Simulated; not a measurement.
# What HF and r²SCAN cost for Al2H4O2F2

Al2H4O2F2 has 10 atoms, and is taken here as neutral and with spin multiplicity 1. A run at the r²SCAN-D4/def2-SVP level (112 basis functions) finished in 2.9 s, on 2 threads of an Arm Neoverse V1. Every run below took under ten seconds.

Neighbour distances include: Al–Al 2.66 Å, Al–F 1.65 Å, Al–O 1.63 to 1.82 Å, Al–H 1.51 to 1.63 Å. Single points, run with an electronic-structure code. Hardware for each run: 2 threads of an Arm Neoverse V1.
- r²SCAN-D4 (def2-SVP, 112 functions; no search from other starts): 2.9 s; energy −837.06133 hartree, HOMO–LUMO gap 7.13 eV
- HF (STO-3G, 42 functions): 0.20 s; energy −824.30343 hartree

No cost ratio is given, since the runs differ in settings.

The r²SCAN-D4/def2-SVP run was launched with `dft run input.yaml --threads 2 --pin off --max-ram 5220MiB --events-out events.jsonl --progress --plain --runs-dir runs`.

Each time is the wall time of a single run on a host shared with other jobs, which makes it rough. The times of the program are those of a development build of December 2026. Unless noted, its times include a search for a lower state from other starts. The results hold for the settings shown, and need not be converged.
